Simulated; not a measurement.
# What PBE and PBE0 cost for P3S

P3S has 4 atoms, and is taken here with a charge of −1 and with spin multiplicity 3, which need not be its ground state. A run at the PBE0-D4/def2-TZVPD level (175 basis functions) needed 4.1 s, on 4 threads of an Intel Xeon 6975P-C (Granite Rapids). Every run below took under ten seconds.

Neighbour distances: P–S 2.11 Å, P–P 2.11 Å. Single points, computed with an electronic-structure code. Settings: def2-TZVPD (175 functions); unrestricted; no search from other starts. Each one ran with 4 threads of an Intel Xeon 6975P-C (Granite Rapids).

| Method | Energy (hartree) | Wall time | Notes |
| --- | --- | --- | --- |
| PBE-D4 | −1421.71004 | 2.2 s | started from an earlier run |
| r²SCAN-D4 | −1422.23180 | 2.9 s | started from an earlier run |
| PBE0-D4 | −1421.81951 | 4.1 s |  |

No ratio to PBE-D4 is drawn for r²SCAN-D4 or PBE0-D4, because of different settings or a start from an earlier run. The highest filled level lies above zero in at least one run, where the extra charge is then held only by the finite basis.

The PBE0-D4 run was launched with `dft run in.yaml --threads 4 --pin off --events-out ev --progress --plain --max-ram 3916MiB`.

Each time is the wall time of a single run on a shared host, where other jobs can slow it. The program was a development build of December 2026, and later builds may differ in speed. The results hold for the settings shown, and need not be converged.
